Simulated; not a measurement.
# How long does CCSD(T) take for Al3F4?

Al3F4 has 7 atoms, and is taken here with a charge of −1 and with spin multiplicity 1. A run at the CCSD(T)/def2-SVPD level (164 basis functions) needed 65 s, on 4 threads of an Arm Neoverse N1, building on an earlier run.

Neighbour distances: Al–Al 2.90 Å, Al–F 1.73 to 1.99 Å. Single points, run with an electronic-structure code. Settings: no search from other starts; started from an earlier run. Hardware for each run: 4 threads of an Arm Neoverse N1.

| Method | Basis | Energy (hartree) | Correlation energy (hartree) | HOMO–LUMO gap (eV) | Wall time | Notes |
| --- | --- | --- | --- | --- | --- | --- |
| PBE-D4 | def2-TZVPD (289 functions) | −1126.47088 | – | 1.86 | 7.0 s | also forces |
| revPBE-D4 | def2-TZVPD (289 functions) | −1126.95617 | – | 1.87 | 6.0 s |  |
| r²SCAN-D4 | def2-TZVPD (289 functions) | −1126.99289 | – | 2.03 | 13 s |  |
| PBE0-D4 | def2-TZVPD (289 functions) | −1126.51777 | – | 3.14 | 11 s |  |
| r²SCANh-D4 | def2-TZVPD (289 functions) | −1126.96234 | – | 2.50 | 17 s |  |
| ωB97M-V | def2-TZVPD (289 functions) | −1127.11299 | – | 6.17 | 31 s |  |
| MP2 | def2-TZVPD (289 functions) | −1125.28210 | −1.23457 | – | 14 s | 19 frozen orbitals |
| CCSD(T) | def2-SVPD (164 functions) | −1124.36313 | −1.03914 | – | 65 s | 19 frozen orbitals |

No ratio to PBE-D4/def2-TZVPD is drawn for the higher levels, since the runs differ in settings.

The CCSD(T)/def2-SVPD run was launched with `dft run in.yaml --threads 4 --pin off --events-out ev --progress --plain --max-ram 4787MiB`.

Times are wall-clock times, each measured once on a host shared with other jobs, which makes it rough. The times of the program are those of a development build of December 2026. The results hold for the settings shown, and need not be converged.
